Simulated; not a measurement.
What r²SCAN and CCSD(T) cost for C6H9NO

C6H9NO (SMILES NC1CC=CC(=O)C1) has 17 atoms, and is taken here as neutral and with spin multiplicity 1. A run at the CCSD(T)/def2-SVP level (157 basis functions) needed 68 s, on 4 threads of an Arm Neoverse V1. Every run below took under five minutes.

Neighbour distances include: C–O 1.22 Å, C–N 1.46 Å, C–C 1.35 to 1.54 Å, N–H 1.02 Å. Single points, computed with an electronic-structure code. Hardware for each run: 4 threads of an Arm Neoverse V1.

Method   Basis                       Energy (hartree)  Correlation energy (hartree)  Wall time  Notes
MP2      def2-TZVPP (374 functions)  −363.29972        −1.41389                      18 s       8 frozen orbitals
CCSD(T)  def2-SVP (157 functions)    −362.73533        −1.25944                      68 s       8 frozen orbitals

No cost ratio is given, since the runs differ in settings.

Another geometry was used too. Neighbour distances include: C–O 1.21 Å, C–N 1.45 Å, C–C 1.33 to 1.54 Å, N–H 1.01 Å. Single point, run with an electronic-structure code. Settings: def2-SVP (157 functions); no search from other starts. r²SCAN-D4 took 2.7 s on 4 threads of an Arm Neoverse V1. Result: energy −363.53944 hartree.

The CCSD(T)/def2-SVP run was launched with:
    dft run input.yaml --threads 4 --pin off --max-ram 7830MiB --events-out events.jsonl --progress --plain --runs-dir runs

Each time is the wall time of a single run on a host shared with other jobs, which makes it rough. The times of the program are those of a development build of December 2026. Unless noted, its times include a search for a lower state from other starts. Results belong to these settings; their convergence is not shown here.
